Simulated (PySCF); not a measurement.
# What PBE0 and B3LYP cost for C11H15N

C11H15N (SMILES CN1CCCCc2ccccc21) has 27 atoms, and is taken here as neutral and with spin multiplicity 1. An NMR calculation at the B3LYP/pcSseg-1 level (279 basis functions) took 41 s in PySCF, on 2 threads of an AMD EPYC 7B13 (Zen 3).

Neighbour distances: C–N 1.40 to 1.46 Å, C–C 1.39 to 1.53 Å, C–H 1.09 to 1.11 Å. NMR calculations, run with PySCF 2.14.0 (with in-house routines). Settings: pcSseg-1 (279 functions); density fitting. Hardware for each run: 2 threads of an AMD EPYC 7B13 (Zen 3).

| Method | Mean C shielding (ppm) | Mean H shielding (ppm) | HOMO–LUMO gap (eV) | Wall time | Notes |
| --- | --- | --- | --- | --- | --- |
| B3LYP | 85.9 | 27.90 | 5.40 | 41 s |  |
| PBE0 | 92.2 | 27.75 | 5.78 | 44 s | also field gradients |

No ratio is drawn from the two times, since the runs differ in settings.

Each time is the wall time of a single run on a shared host, where other jobs can slow it. The results hold for the settings shown, and need not be converged.
